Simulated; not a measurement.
# How long does CCSD(T) take for C3H2LiN?

C3H2LiN (SMILES [Li][N]=C=C=C) has 7 atoms, and is taken here as neutral and with spin multiplicity 1. A run at the CCSD(T)/def2-TZVP level (150 basis functions) finished in 77 s, on 1 thread of an Arm Neoverse N1. Every run below took under five minutes.

Neighbour distances: C–N 1.20 Å, C–C 1.30 to 1.32 Å, Li–N 1.70 Å, C–H 1.08 to 1.09 Å. Single points, computed with an electronic-structure code. Each run used 1 thread of an Arm Neoverse N1.

| Method | Basis | Energy (hartree) | Wall time | Notes |
| --- | --- | --- | --- | --- |
| r²SCAN-D4 | def2-SVP (75 functions) | −177.49209 | 3.0 s | no search from other starts |
| HF | STO-3G (27 functions) | −174.31654 | 0.22 s |  |

No cost ratio is given, since the runs differ in settings.

Another geometry was used too. Neighbour distances: C–N 1.22 Å, C–C 1.34 Å, Li–N 1.73 Å, C–H 1.11 Å. Single point, run with an electronic-structure code. Settings: def2-TZVP (150 functions). CCSD(T) (4 frozen orbitals) took 77 s on 1 thread of an Arm Neoverse N1. Result: energy −177.40722 hartree, correlation energy −0.74844 hartree.

The CCSD(T)/def2-TZVP run was launched with `dft run input.yaml --threads 1 --pin off --max-ram 2610MiB --events-out events.jsonl --progress --plain --runs-dir runs`.

Each time is the wall time of a single run on a host shared with other jobs, which makes it rough. The times of the program are those of a development build of December 2026. Unless noted, its times include a search for a lower state from other starts. Results belong to these settings; their convergence is not shown here.
